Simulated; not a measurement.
# Si4H6O at 2 levels of theory: results, times and hardware

Si4H6O has 11 atoms, and is taken here as neutral and with spin multiplicity 1. A run at the r²SCAN-D4/def2-SVP level (116 basis functions) needed 1.5 s, on 2 threads of an Intel Xeon 6975P-C (Granite Rapids).

Neighbour distances: Si–Si 2.22 to 2.23 Å, Si–O 1.59 to 1.69 Å, Si–H 1.46 to 1.52 Å. Single points, run with an electronic-structure code. Each one ran with 2 threads of an Intel Xeon 6975P-C (Granite Rapids).

| Method | Basis | Energy (hartree) | HOMO–LUMO gap (eV) | Wall time | Notes |
| --- | --- | --- | --- | --- | --- |
| r²SCAN-D4 | def2-SVP (116 functions) | −1236.17438 | 1.16 | 1.5 s | no search from other starts |
| HF | STO-3G (47 functions) | −1219.57355 | – | 0.16 s |  |

No cost ratio is given, since the runs differ in settings.

The r²SCAN-D4/def2-SVP run was launched with `dft run input.yaml --threads 2 --pin off --max-ram 4350MiB --events-out events.jsonl --progress --plain --runs-dir runs`.

Each time is the wall time of a single run on a shared host, where other jobs can slow it. The times of the program are those of a development build of December 2026. Unless noted, its times include a search for a lower state from other starts. The results hold for the settings shown, and need not be converged.
